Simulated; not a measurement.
# BSi22 at 2 levels of theory: results, times and hardware

The system is a supercell of composition BSi22 with a charge of −1 per cell. A run at the HSE06 level (23 atoms, 1×1×1 shifted k mesh) finished in 10 s, on one NVIDIA H100 GPU and 4 threads of an AMD EPYC 7R13 (Zen 3). Every run below took under a minute.

Cell: 23 atoms, edges of 7.683, 7.683 and 11.525 Å, angles of 60°, 20.92 Å³ per atom. Single point with forces, populations and analysis of states, computed with an electronic-structure code. Settings: plane waves to 420 eV with PAW; a 1×1×1 shifted k mesh; no spin polarisation; symmetry off. HSE06 took 10 s on one NVIDIA H100 GPU and 4 threads of an AMD EPYC 7R13 (Zen 3). Result: largest force 0.172 eV/Å.

At one k point in this cell, the results of HSE06 may be off.

Starting cell: 23 atoms, edges of 7.683, 7.683 and 11.525 Å, angles of 60°, 20.92 Å³ per atom. Its atoms' positions may differ from those above. Relaxation of the atoms, computed with an electronic-structure code. Further output: populations. Settings: plane waves to 420 eV with PAW; a 1×1×1 shifted k mesh; no spin polarisation; symmetry off. PBEsol took 13 s on one NVIDIA H100 GPU and 4 threads of an AMD EPYC 7R13 (Zen 3). Result: gap 0.91 eV.

The HSE06 run was launched with `dft run in.yaml --threads 4 --pin off --max-ram 61750MiB --runs-dir r --events-out ev --progress --plain --backend cuda --devices 0, --max-vram 37GiB`.

Times are wall-clock times, each measured once on a shared host, where other jobs can slow it. Other jobs may have used the GPU too. The times of the program are those of a development build of December 2026. Gaps lie between the cell's highest filled and lowest empty level on the k mesh. The 1×1×1 mesh is coarse, and a denser one would cost more. The results hold for the settings shown, and need not be converged.
